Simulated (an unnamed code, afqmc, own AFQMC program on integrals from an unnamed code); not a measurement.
# What PBE and full CI cost for CLi

CLi has 2 atoms, and is taken here with a charge of −1 and with spin multiplicity 3, which need not be its ground state. A run at the full CI/6-31++G** level (38 basis functions) took 6.8 min in the unnamed code, on 1 thread of an Arm Neoverse V1.

No bond of normal length joins C and Li, which come within 3.15 Å. The geometry need not be a minimum. Single points, computed with the unnamed code. Each one ran with 1 thread of an Arm Neoverse V1.

| Method | Basis | Energy (hartree) | Correlation energy (hartree) | Wall time | Notes |
| --- | --- | --- | --- | --- | --- |
| PBE | 6-31++G** (38 functions) | −45.34512 | – | 7.5 s | unrestricted |
| revPBE | 6-31++G** (38 functions) | −45.41689 | – | 6.5 s | unrestricted |
| r²SCAN | 6-31++G** (38 functions) | −45.39536 | – | 15 s | unrestricted |
| HF | 6-31++G** (38 functions) | −45.16667 | – | 0.48 s | unrestricted |
| B3LYP | 6-31++G** (38 functions) | −45.42928 | – | 6.5 s | unrestricted |
| PBE0 | 6-31++G** (38 functions) | −45.35249 | – | 4.8 s | unrestricted |
| ωB97M-V | 6-31++G** (38 functions) | −45.39096 | – | 25 s | unrestricted |
| B2PLYP | 6-31++G** (38 functions) | −45.35948 | – | 9.0 s | 2 frozen orbitals; unrestricted |
| MP2 | pcseg-2 (45 functions) | −45.22580 | −0.11403 | 1.2 s | 1 frozen orbital; restricted open-shell; also forces |
| RPA@PBE | 6-31++G** (38 functions) | −45.33142 | −0.18149 | 9.0 s | 2 frozen orbitals; unrestricted |
| SC-NEVPT2(4,4) | 6-31++G** (38 functions) | −45.23787 | – | 1.1 s | frozen core; restricted open-shell |
| CCSD(T) | 6-31++G** (38 functions) | −45.25950 | −0.09283 | 4.0 s | 2 frozen orbitals; unrestricted |
| CCSDT | def2-TZVP (45 functions) | −45.32211 | −0.15082 | 34 s | 1 frozen orbital; unrestricted |
| CCSDT(Q) | 6-31++G** (38 functions) | −45.26108 | −0.09441 | 20 s | 2 frozen orbitals; unrestricted |
| full CI | 6-31++G** (38 functions) | −45.26114 | – | 6.8 min | 2 frozen orbitals; restricted open-shell |

No ratio to PBE/6-31++G** is drawn for the higher levels, because of different settings or searches for a lower state. The highest filled level lies above zero in at least one run, where the extra charge is then held only by the finite basis. ⟨S²⟩ of the unrestricted determinant reaches 2.98, against 2.00 for a pure spin state. CCSDT(Q)/6-31++G** lies 1.58 millihartree below CCSD(T)/6-31++G**. The T1 diagnostic reaches 0.046, so coupled cluster is less dependable here than usual.

Another geometry was used too. No bond of normal length joins C and Li, which come within 6.73 Å. The geometry need not be a minimum. Single point, run with afqmc (an in-house AFQMC program). Settings: aug-cc-pVDZ (46 functions); unrestricted; 6 correlated electrons; integrals made beforehand. AFQMC/HF (phaseless, with the HF trial state; statistical error 1.72 millihartree) result: energy −45.25144 hartree.

The full CI/6-31++G** run was launched with `dft run in.yaml --threads 1 --pin off --events-out ev --progress --plain --max-ram 2393MiB`.

Times are wall-clock times, each measured once on a host shared with other jobs, which makes it rough. The times of the unnamed code are those of a development build of December 2026. Unless noted, its times include a search for a lower state from other starts. The results hold for the settings shown, and need not be converged.
